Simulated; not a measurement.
# GaSiH5SO at 2 levels of theory: results, times and hardware

GaSiH5SO has 9 atoms, and is taken here with a charge of −1 and with spin multiplicity 2. A run at the B97/def2-SVPD level (152 basis functions) took 3.2 min, on 2 threads of an AMD EPYC 7R13 (Zen 3). Every run below took under five minutes.

Neighbour distances include: Ga–S 2.19 Å, Ga–O 1.78 Å, Si–O 1.63 Å, Ga–H 1.55 Å. Single point, computed with an electronic-structure code. Settings: cc-pVDZ (102 functions); unrestricted. RPBE took 5.5 s on 2 threads of an AMD EPYC 7R13 (Zen 3). Result: energy −2690.63855 hartree.

Another geometry was used too. Neighbour distances include: Ga–S 2.34 Å, Ga–O 1.73 Å, Si–O 1.72 Å, Ga–H 1.27 Å. The geometry need not be a minimum. Single point, run with an electronic-structure code. Settings: def2-SVPD (152 functions); restricted open-shell. B97 took 3.2 min on 2 threads of an AMD EPYC 7R13 (Zen 3). Result: energy −2690.03707 hartree.

The B97/def2-SVPD run was launched with `dft run in.yaml --threads 2 --pin off --events-out ev --progress --plain --max-ram 32768MiB --backend cpu`.

Each time is the wall time of a single run on a shared host, where other jobs can slow it. The program was a development build of December 2026, and later builds may differ in speed. Unless noted, its times include a search for a lower state from other starts. Results belong to these settings; their convergence is not shown here.
